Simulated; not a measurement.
# Timings for Ge12NH23: PBE, B2PLYP and more

Ge12NH23 has 36 atoms, and is taken here with a charge of −1 and with spin multiplicity 2. A run at the B2PLYP/def2-SVP level (513 basis functions) finished in 32 s, on one NVIDIA H100 GPU and 2 threads of an AMD EPYC 7R13 (Zen 3), building on an earlier run. Every run below took under a minute.

Neighbour distances: Ge–Ge 2.44 to 2.46 Å, Ge–N 1.87 Å, Ge–H 1.55 to 1.56 Å, N–H 1.03 Å. Single points, run with an electronic-structure code. Settings: def2-SVP (513 functions); unrestricted; no search from other starts; density fitting. Each run used one NVIDIA H100 GPU and 2 threads of an AMD EPYC 7R13 (Zen 3).

| Method | Energy (hartree) | Wall time | Notes |
| --- | --- | --- | --- |
| PBE-D4 | −24985.79824 | 13 s | started from an earlier run |
| PBE0-D4 | −24986.47876 | 23 s |  |
| B2PLYP | −24984.98176 | 32 s | 109 frozen orbitals; started from an earlier run |

No ratio to PBE-D4 is drawn for PBE0-D4 or B2PLYP, because of different settings or a start from an earlier run. The highest filled level lies above zero in at least one run, where the extra charge is then held only by the finite basis.

The B2PLYP run was launched with `dft run in.yaml --threads 2 --pin off --events-out ev --progress --plain --max-ram 32768MiB --backend cuda --devices 0, --max-vram 18GiB`.

Each time is the wall time of a single run on a host shared with other jobs, which makes it rough. Other jobs may have used the GPU too. The times of the program are those of a development build of December 2026. The results hold for the settings shown, and need not be converged.
